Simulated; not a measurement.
# The cost of calculations on LiSr7Zr8O24

The system is a supercell of composition LiSr7Zr8O24 with a charge of −1 per cell. A relaxation of the atoms at the HSE06 level (40 atoms, 1×1×1 shifted k mesh) took 24 s, on one NVIDIA GB300 GPU and 8 threads of an Arm Neoverse V2.

Starting cell: 40 atoms, edges of 8.260 Å, angles of 90°, 14.09 Å³ per atom. Relaxation of the atoms, computed with an electronic-structure code. Further output: populations and analysis of states. Settings: plane waves to 420 eV with PAW; a 1×1×1 shifted k mesh; no spin polarisation; symmetry off. HSE06 took 24 s on one NVIDIA GB300 GPU and 8 threads of an Arm Neoverse V2. Result: gap 5.76 eV.

Starting cell: 40 atoms, edges of 8.260 Å, angles of 90°, 14.09 Å³ per atom. Its atoms' positions may differ from those above. Relaxation of the atoms, computed with an electronic-structure code. Further output: populations. Settings: plane waves to 420 eV with PAW; a 1×1×1 shifted k mesh; no spin polarisation; symmetry off. PBEsol took 11 s on one NVIDIA GB300 GPU and 8 threads of an Arm Neoverse V2. Result: gap 4.11 eV.

The HSE06 run was launched with `dft run in.yaml --threads 8 --pin off --max-ram 118750MiB --runs-dir r --events-out ev --progress --plain --backend cuda --devices 0,`.

Times are wall-clock times, each measured once on a host shared with other jobs, which makes it rough. Other jobs may have used the GPU too. The program was a development build of December 2026, and later builds may differ in speed. Gaps lie between the cell's highest filled and lowest empty level on the k mesh. The 1×1×1 mesh is coarse, and a denser one would cost more. The results hold for the settings shown, and need not be converged.
